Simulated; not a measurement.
Timings for C3H9AlOS: r²SCAN, CCSD(T) and more

C3H9AlOS (SMILES C[O][Al]([CH3])[S]C) has 15 atoms, and is taken here as neutral and with spin multiplicity 1. A run at the CCSD(T)/def2-SVP level (137 basis functions) finished in 17 s, on 4 threads of an Arm Neoverse V1.

Neighbour distances include: Al–S 2.18 Å, C–S 1.84 Å, Al–O 1.71 Å, Al–C 1.94 Å. Single points, computed with an electronic-structure code. Each one ran with 4 threads of an Arm Neoverse V1.

Method   Basis                       Energy (hartree)  Correlation energy (hartree)  Wall time  Notes
MP2      def2-TZVPP (334 functions)  −834.36970        −1.01850                      7.5 s      14 frozen orbitals
CCSD(T)  def2-SVP (137 functions)    −833.80274        −0.90000                      17 s       14 frozen orbitals

No ratio is drawn from the two times, since the runs differ in settings.

Another geometry was used too. Neighbour distances include: Al–S 2.22 Å, C–S 1.83 Å, Al–O 1.65 Å, Al–C 1.99 Å. Single point, computed with an electronic-structure code. Settings: def2-SVP (137 functions); no search from other starts. r²SCAN-D4 took 1.9 s on 4 threads of an Arm Neoverse V1. Result: energy −835.15591 hartree.

The CCSD(T)/def2-SVP run was launched with:
    dft run input.yaml --threads 4 --pin off --max-ram 7830MiB --events-out events.jsonl --progress --plain --runs-dir runs

Each time is the wall time of a single run on a host shared with other jobs, which makes it rough. The program was a development build of December 2026, and later builds may differ in speed. Unless noted, its times include a search for a lower state from other starts. Results belong to these settings; their convergence is not shown here.
